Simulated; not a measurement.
# The cost of calculations on SrP2

The system is a crystal of composition SrP2. A run at the r²SCAN level (6 atoms, 8×8×8 k mesh) needed 34 s, on 1 thread of an Intel Xeon Platinum 8488C (Sapphire Rapids). Every run below took under a minute.

Starting cell: 6 atoms, space group Fddd, edges of 6.649, 5.504 and 5.260 Å, angles of 76.3°, 53.5° and 50.2°, 19.29 Å³ per atom. Relaxation of cell and atoms, computed with an electronic-structure code. Settings: plane waves to 420 eV with PAW; a 4×4×4 k mesh; no spin polarisation. PBE took 25 s on 1 thread of an Intel Xeon Platinum 8488C (Sapphire Rapids). Result: relaxed volume 23.57 Å³/atom, no gap.

Another cell: 6 atoms, space group Fddd, edges of 7.036, 6.094 and 5.410 Å, angles of 75.1°, 56.8° and 48°, 23.68 Å³ per atom. Single point with forces and stress, computed with an electronic-structure code. Settings: plane waves to 500 eV with PAW; an 8×8×8 k mesh; no spin polarisation. r²SCAN took 34 s on 1 thread of an Intel Xeon Platinum 8488C (Sapphire Rapids). Result: no gap, pressure −0.4 GPa, largest force 0.156 eV/Å.

The r²SCAN run was launched with `dft run input.yaml --threads 1 --pin off --max-ram 2560MiB --backend cpu --events-out ev --progress --plain --runs-dir out`.

Times are wall-clock times, each measured once on a host shared with other jobs, which makes it rough. The times of the program are those of a development build of December 2026. The results hold for the settings shown, and need not be converged.
